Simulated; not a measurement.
# C4H6BrF at 3 levels of theory: results, times and hardware

C4H6BrF (SMILES FC1CC(Br)C1) has 12 atoms, and is taken here as neutral and with spin multiplicity 1. A run at the CCSD(T)/def2-SVP level (132 basis functions) needed 71 s, on 2 threads of an Intel Xeon at 2.5 GHz (Skylake/Cascade Lake). Every run below took under five minutes.

Neighbour distances: C–Br 1.96 Å, C–F 1.37 Å, C–C 1.54 Å, C–H 1.10 Å. Single points, run with an electronic-structure code. Each run used 2 threads of an Intel Xeon at 2.5 GHz (Skylake/Cascade Lake).

| Method | Basis | Energy (hartree) | Correlation energy (hartree) | Wall time | Notes |
| --- | --- | --- | --- | --- | --- |
| MP2 | def2-TZVPP (287 functions) | −2828.08595 | −1.19483 | 29 s | 14 frozen orbitals |
| CCSD(T) | def2-SVP (132 functions) | −2827.31701 | −1.03784 | 71 s | 14 frozen orbitals |

No cost ratio is given, since the runs differ in settings.

Another geometry was used too. Neighbour distances: C–Br 1.95 Å, C–F 1.37 Å, C–C 1.53 to 1.54 Å, C–H 1.09 Å. Single point, run with an electronic-structure code. Settings: def2-SVP (132 functions); no search from other starts. r²SCAN-D4 took 6.0 s on 2 threads of an Intel Xeon at 2.5 GHz (Skylake/Cascade Lake). Result: energy −2829.35611 hartree, HOMO–LUMO gap 5.95 eV.

The CCSD(T)/def2-SVP run was launched with `dft run input.yaml --threads 2 --pin off --max-ram 5220MiB --events-out events.jsonl --progress --plain --runs-dir runs`.

Each time is the wall time of a single run on a host shared with other jobs, which makes it rough. The program was a development build of December 2026, and later builds may differ in speed. Unless noted, its times include a search for a lower state from other starts. The results hold for the settings shown, and need not be converged.
